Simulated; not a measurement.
# C5H8GaN at 2 levels of theory: results, times and hardware

C5H8GaN has 15 atoms, and is taken here as neutral and with spin multiplicity 1. A run at the r²SCAN-D4/def2-SVP level (156 basis functions) took 2.8 s, on 4 threads of an Arm Neoverse V1. Every run below took under ten seconds.

Neighbour distances: Ga–N 2.00 Å, C–N 1.37 to 1.46 Å, C–C 1.20 to 1.45 Å, C–H 1.05 to 1.10 Å. No bond of normal length joins C5H6GaN, H and H, which come within 0.81 Å. Single points, run with an electronic-structure code. Each run used 4 threads of an Arm Neoverse V1.
- r²SCAN-D4 (def2-SVP, 156 functions; no search from other starts): 2.8 s; energy −2174.22735 hartree
- HF (STO-3G, 56 functions): 1.4 s; energy −2146.06356 hartree

No cost ratio is given, since the runs differ in settings.

The r²SCAN-D4/def2-SVP run was launched with `dft run input.yaml --threads 4 --pin off --max-ram 7830MiB --events-out events.jsonl --progress --plain --runs-dir runs`.

Times are wall-clock times, each measured once on a shared host, where other jobs can slow it. The times of the program are those of a development build of December 2026. Unless noted, its times include a search for a lower state from other starts. The results hold for the settings shown, and need not be converged.
